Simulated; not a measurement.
# C6H10GeO6: results and run times by method

C6H10GeO6 has 23 atoms, and is taken here as neutral and with spin multiplicity 3, which need not be its ground state. A run at the PBE0-D4/def2-TZVP level (480 basis functions) needed 6.0 s, on one NVIDIA H100 GPU and 2 threads of an AMD EPYC 7R13 (Zen 3). Every run below took under a minute.

Neighbour distances include: Ge–O 1.85 Å, C–O 1.23 to 1.34 Å, C–C 1.50 to 1.51 Å, Ge–H 1.52 Å. Single points, run with an electronic-structure code. Settings: def2-TZVP (480 functions); unrestricted; no search from other starts; density fitting. Hardware for each run: one NVIDIA H100 GPU and 2 threads of an AMD EPYC 7R13 (Zen 3).
- PBE-D4 (started from an earlier run): 13 s; energy −2762.18330 hartree
- r²SCAN-D4 (started from an earlier run): 6.0 s; energy −2762.89534 hartree
- PBE0-D4: 6.0 s; energy −2762.23676 hartree

No ratio to PBE-D4 is drawn for r²SCAN-D4 or PBE0-D4, because of different settings or a start from an earlier run.

The PBE0-D4 run was launched with `dft run in.yaml --threads 2 --pin off --events-out ev --progress --plain --max-ram 22528MiB --backend cuda --devices 0, --max-vram 18GiB`.

Times are wall-clock times, each measured once on a shared host, where other jobs can slow it. Other jobs may have used the GPU too. The times of the program are those of a development build of December 2026. The results hold for the settings shown, and need not be converged.
